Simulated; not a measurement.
# The cost of calculations on Li4F4

Li4F4 has 8 atoms, and is taken here with a charge of −1 and with spin multiplicity 2. A run at the PBE0-D4/def2-TZVPD level (228 basis functions) needed 11 s, on 4 threads of an Arm Neoverse V1, building on an earlier run. Every run below took under a minute.

Neighbour distances: Li–F 1.81 Å, Li–Li 2.43 Å. Single points, computed with an electronic-structure code. Settings: def2-TZVPD (228 functions); unrestricted; no search from other starts; started from an earlier run. Each run used 4 threads of an Arm Neoverse V1.
- PBE-D4: 6.5 s; energy −429.67459 hartree
- r²SCAN-D4: 13 s; energy −429.96495 hartree
- PBE0-D4: 11 s; energy −429.68417 hartree

No ratio to PBE-D4 is drawn for r²SCAN-D4 or PBE0-D4, because of a start from an earlier run. The highest filled level lies above zero in at least one run, where the extra charge is then held only by the finite basis.

The PBE0-D4 run was launched with `dft run in.yaml --threads 4 --pin off --events-out ev --progress --plain --max-ram 3916MiB`.

Times are wall-clock times, each measured once on a host shared with other jobs, which makes it rough. The times of the program are those of a development build of December 2026. Results belong to these settings; their convergence is not shown here.
